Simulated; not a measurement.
# C7H5NO5W: results and run times by method

C7H5NO5W has 19 atoms, and is taken here as neutral and with spin multiplicity 1. A run at the MP2/def2-SVP level (239 basis functions) took 7.5 s, on 4 threads of an Arm Neoverse V2, building on an earlier run. Every run below took under a minute.

Neighbour distances include: W–C 2.06 to 2.22 Å, C–O 1.16 to 1.17 Å, C–N 1.33 Å, C–C 1.50 Å. Single points, computed with an electronic-structure code. Settings: no search from other starts; core potential; started from an earlier run. Each one ran with 4 threads of an Arm Neoverse V2.
- PBE-D4 (def2-TZVP, 473 functions): 9.5 s; energy −767.45252 hartree, HOMO–LUMO gap 2.67 eV
- r²SCAN-D4 (def2-TZVP, 473 functions; also forces): 21 s; energy −767.83488 hartree, HOMO–LUMO gap 2.96 eV, dipole 6.64 D
- HF (def2-TZVP, 473 functions): 19 s; energy −763.49593 hartree, HOMO–LUMO gap 9.56 eV
- BHLYP-D4 (def2-TZVP, 473 functions): 24 s; energy −767.60771 hartree, HOMO–LUMO gap 6.12 eV
- PBE0-D4 (def2-TZVP, 473 functions): 22 s; energy −767.35708 hartree, HOMO–LUMO gap 4.39 eV
- MP2 (def2-SVP, 239 functions; 13 frozen orbitals): 7.5 s; energy −765.04160 hartree, correlation energy −2.40178 hartree

No ratio to PBE-D4/def2-TZVP is drawn for the higher levels, because of different settings or a start from an earlier run.

The MP2/def2-SVP run was launched with `dft run in.yaml --threads 4 --pin off --events-out ev --progress --plain --max-ram 6963MiB`.

Times are wall-clock times, each measured once on a shared host, where other jobs can slow it. The program was a development build of December 2026, and later builds may differ in speed. Results belong to these settings; their convergence is not shown here.
